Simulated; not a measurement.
# How long does PBE0 take for C32H24F6S6?

C32H24F6S6 (SMILES Cc1cc(-c2sc(-c3sc(C(F)(F)F)cc3C)cc2C)sc1-c1cc(C)c(-c2cc(C)c(-c3cc(C)c(C(F)(F)F)s3)s2)s1) has 68 atoms, and is taken here as neutral and with spin multiplicity 3, which need not be its ground state. A run at the PBE0-D4/def2-SVP level (760 basis functions) finished in 21 s, on one NVIDIA H100 GPU and 4 threads of an AMD EPYC 7R13 (Zen 3). Every run below took under a minute.

Neighbour distances: C–S 1.73 to 1.75 Å, C–F 1.35 to 1.36 Å, C–C 1.38 to 1.50 Å, C–H 1.10 to 1.11 Å. Single points, computed with an electronic-structure code. Settings: def2-SVP (760 functions); unrestricted; no search from other starts; density fitting. Each one ran with one NVIDIA H100 GPU and 4 threads of an AMD EPYC 7R13 (Zen 3).

| Method | Energy (hartree) | Wall time | Notes |
| --- | --- | --- | --- |
| PBE-D4 | −4216.97360 | 13 s | started from an earlier run |
| PBE0-D4 | −4217.23814 | 21 s |  |

No cost ratio is given, since the runs differ in settings.

The PBE0-D4 run was launched with `dft run in.yaml --threads 4 --pin off --events-out ev --progress --plain --max-ram 66560MiB --backend cuda --devices 0, --max-vram 37GiB`.

Each time is the wall time of a single run on a host shared with other jobs, which makes it rough. Other jobs may have used the GPU too. The times of the program are those of a development build of December 2026. Results belong to these settings; their convergence is not shown here.
